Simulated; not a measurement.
# C4H3B at 6 levels of theory: results, times and hardware

C4H3B has 8 atoms, and is taken here as neutral and with spin multiplicity 1. A run at the CCSD(T)/def2-TZVPP level (197 basis functions) took 84 s, on 2 threads of an Arm Neoverse V1. Every run below took under five minutes.

Neighbour distances: C–C 1.27 to 1.31 Å, B–C 1.36 Å, C–H 1.09 Å, B–H 1.17 Å. Single points, computed with an electronic-structure code. Settings: def2-TZVPP (197 functions). Each one ran with 2 threads of an Arm Neoverse V1.
- PBE-D4: 2.5 s; energy −178.74633 hartree
- r²SCAN-D4: 5.5 s; energy −178.87129 hartree
- B3LYP-D4: 3.5 s; energy −179.00233 hartree
- PBE0-D4: 4.6 s; energy −178.74960 hartree, HOMO–LUMO gap 2.82 eV
- ωB97M-V: 11 s; energy −178.89592 hartree
- CCSD(T) (5 frozen orbitals): 84 s; energy −178.55385 hartree, correlation energy −0.76082 hartree

At the same numerical settings on the same kind of machine, r²SCAN-D4 took about 2.2 times as long as PBE-D4, ωB97M-V about 4.3 times and CCSD(T) about 34 times.

The CCSD(T) run was launched with `dft run in.yaml --threads 2 --pin off --events-out ev --progress --plain --max-ram 4352MiB`.

Each time is the wall time of a single run on a host shared with other jobs, which makes it rough. The program was a development build of December 2026, and later builds may differ in speed. Unless noted, its times include a search for a lower state from other starts. The results hold for the settings shown, and need not be converged.
